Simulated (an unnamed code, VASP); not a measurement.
# What PBE and HSE06 cost for TaSi15O32

The system is a supercell of composition TaSi15O32. A run at the HSE06 level (48 atoms, 1×1×1 k mesh) needed 31 s in the unnamed code, on 8 threads of an Intel Xeon 6975P-C (Granite Rapids), building on an earlier run.

Cell: 48 atoms, edges of 10.098 Å, angles of 119.6°, 119.6° and 90.7°, 15.27 Å³ per atom. Single points with forces, run with the unnamed code. Settings: spin-polarised; total moment held. Each run used 8 threads of an Intel Xeon 6975P-C (Granite Rapids).
- PBE (plane waves to 420 eV with PAW (an earlier set); 2×2×2 shifted mesh; started from an earlier run; also populations, field gradients and analysis of states): 17 s; gap 1.25 eV, largest force 0.075 eV/Å, net moment 1.00 μB
- r²SCAN (plane waves to 500 eV with PAW (an earlier set); 1×1×1 mesh): 7.7 s; gap 1.82 eV, largest force 0.401 eV/Å, net moment 1.00 μB
- HSE06 (plane waves to 420 eV with PAW (an earlier set); 1×1×1 mesh; started from an earlier run; also populations, field gradients and analysis of states): 31 s; gap 2.56 eV, largest force 0.472 eV/Å, net moment 1.00 μB

No ratio to PBE is drawn for r²SCAN or HSE06, since the runs differ in settings.

The cell is the same as above. Single points with forces, stress and populations, run with VASP 6.6.1. Settings: plane waves to 520 eV with PAW (O, Si, Ta_pv); a 1×1×1 k mesh; spin-polarised; total moment held.
- PBE: pressure 0.8 GPa, largest force 0.097 eV/Å, net moment 1.00 μB
- HSE06 (PRECFOCK = Fast; also field gradients): pressure −3.9 GPa, largest force 0.485 eV/Å, net moment 1.00 μB

The HSE06 (unnamed code) run was launched with `dft run input.yaml --threads 8 --pin off --max-ram 18841MiB --backend cpu --events-out ev --progress --plain --runs-dir out`.

Times are wall-clock times, each measured once on a shared host, where other jobs can slow it. The unnamed code was a development build of December 2026, and later builds may differ in speed. With spin, its times can include a search for a lower state. Gaps lie between the cell's highest filled and lowest empty level on the k mesh. The 1×1×1 mesh is coarse, and a denser one would cost more. The results hold for the settings shown, and need not be converged.
